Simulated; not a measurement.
# What HF and r²SCAN cost for C4H2Li

C4H2Li (SMILES [CH2]c1[c]2[c+]1[Li-]2) has 7 atoms, and is taken here as neutral and with spin multiplicity 2. A run at the r²SCAN-D4/def2-SVP level (75 basis functions) needed 4.5 s, on 1 thread of an Arm Neoverse V1. Every run below took under ten seconds.

Neighbour distances: C–C 1.34 to 1.42 Å, Li–C 1.93 Å, C–H 1.08 Å. Single points, run with an electronic-structure code. Settings: unrestricted. Hardware for each run: 1 thread of an Arm Neoverse V1.

| Method | Basis | Energy (hartree) | Wall time | Notes |
| --- | --- | --- | --- | --- |
| r²SCAN-D4 | def2-SVP (75 functions) | −160.75063 | 4.5 s | no search from other starts |
| HF | STO-3G (27 functions) | −157.90266 | 0.20 s |  |

No ratio is drawn from the two times, since the runs differ in settings.

The r²SCAN-D4/def2-SVP run was launched with `dft run input.yaml --threads 1 --pin off --max-ram 2610MiB --events-out events.jsonl --progress --plain --runs-dir runs`.

Each time is the wall time of a single run on a shared host, where other jobs can slow it. The program was a development build of December 2026, and later builds may differ in speed. Unless noted, its times include a search for a lower state from other starts. The results hold for the settings shown, and need not be converged.
